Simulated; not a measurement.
# What PBE and PBE0 cost for Mn2Cu2

Mn2Cu2 has 4 atoms, and is taken here with a charge of −1 and with spin multiplicity 10, which need not be its ground state. A run at the PBE0-D4/def2-TZVPD level (192 basis functions) took 58 s, on 4 threads of an Intel Xeon at 2.5 GHz. Every run below took under five minutes.

Neighbour distances: Mn–Cu 2.43 Å, Mn–Mn 2.51 Å. Single points, run with an electronic-structure code. Settings: def2-TZVPD (192 functions); unrestricted; no search from other starts. Each one ran with 4 threads of an Intel Xeon at 2.5 GHz.

| Method | Energy (hartree) | Wall time | Notes |
| --- | --- | --- | --- |
| PBE-D4 | −5582.19367 | 28 s | started from an earlier run |
| r²SCAN-D4 | −5583.06286 | 76 s | started from an earlier run |
| PBE0-D4 | −5582.18905 | 58 s |  |

No ratio to PBE-D4 is drawn for r²SCAN-D4 or PBE0-D4, because of different settings or a start from an earlier run. The highest filled level lies above zero in at least one run, where the extra charge is then held only by the finite basis. ⟨S²⟩ of the unrestricted determinant reaches 25.14, against 24.75 for a pure spin state.

The PBE0-D4 run was launched with `dft run in.yaml --threads 4 --pin off --events-out ev --progress --plain --max-ram 4787MiB`.

Times are wall-clock times, each measured once on a host shared with other jobs, which makes it rough. The program was a development build of December 2026, and later builds may differ in speed. The results hold for the settings shown, and need not be converged.
